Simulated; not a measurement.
# Timings for C4H16BNSi2: BLYP, CCSD(T) and more

C4H16BNSi2 (SMILES BN([SiH2][SiH3])C(C)(C)C) has 24 atoms, and is taken here as neutral and with spin multiplicity 1. A run at the CCSD(T)/def2-TZVPP level (494 basis functions) took 42 s, on one NVIDIA H100 GPU and 5 threads of an AMD EPYC 7R13 (Zen 3). Every run below took under a minute.

Neighbour distances include: Si–Si 2.34 Å, Si–N 1.77 Å, C–N 1.48 Å, B–N 1.40 Å. Single points, computed with an electronic-structure code. Each one ran with one NVIDIA H100 GPU and 5 threads of an AMD EPYC 7R13 (Zen 3).

| Method | Basis | Energy (hartree) | Correlation energy (hartree) | HOMO–LUMO gap (eV) | Dipole (D) | Wall time | Notes |
| --- | --- | --- | --- | --- | --- | --- | --- |
| BLYP-D4 | def2-TZVPP (494 functions) | −820.68084 | – | 5.12 | – | 9.0 s |  |
| revPBE-D4 | def2-TZVPP (494 functions) | −820.64926 | – | 5.16 | – | 11 s |  |
| B97M-V | def2-TZVPP (494 functions) | −820.65294 | – | 5.61 | – | 13 s |  |
| r²SCAN-D4 | def2-TZVPP (494 functions) | −820.58948 | – | 5.62 | 1.91 | 15 s | also forces |
| HSE06-D4 | def2-TZVPP (494 functions) | −820.23004 | – | 6.37 | – | 11 s |  |
| PBE0-D4 | def2-TZVPP (494 functions) | −820.26058 | – | 7.14 | – | 9.0 s |  |
| ωB97X-V | def2-TZVPP (494 functions) | −820.63928 | – | 11.46 | – | 14 s |  |
| B2PLYP | def2-TZVPP (494 functions) | −820.31389 | – | – | – | 9.5 s | 16 frozen orbitals |
| MP2 | def2-QZVPP (962 functions) | −819.32736 | −1.36460 | – | – | 24 s | 16 frozen orbitals |
| RPA@PBE | def2-TZVPP (494 functions) | −820.07685 | −2.23945 | – | – | 11 s | 16 frozen orbitals |
| CCSD(T) | def2-TZVPP (494 functions) | −819.36890 | −1.43554 | – | – | 42 s | 16 frozen orbitals |

No ratio to BLYP-D4/def2-TZVPP is drawn for the higher levels, because of different settings or a GPU on a shared host. A busy host probably lengthened several of these runs.

The CCSD(T)/def2-TZVPP run was launched with `dft run in.yaml --threads 5 --pin off --events-out ev --progress --plain --max-ram 66560MiB --backend cuda --devices 0, --max-vram 37GiB`.

Each time is the wall time of a single run on a shared host, where other jobs can slow it. Other jobs may have used the GPU too. The program was a development build of December 2026, and later builds may differ in speed. Unless noted, its times include a search for a lower state from other starts. Results belong to these settings; their convergence is not shown here.
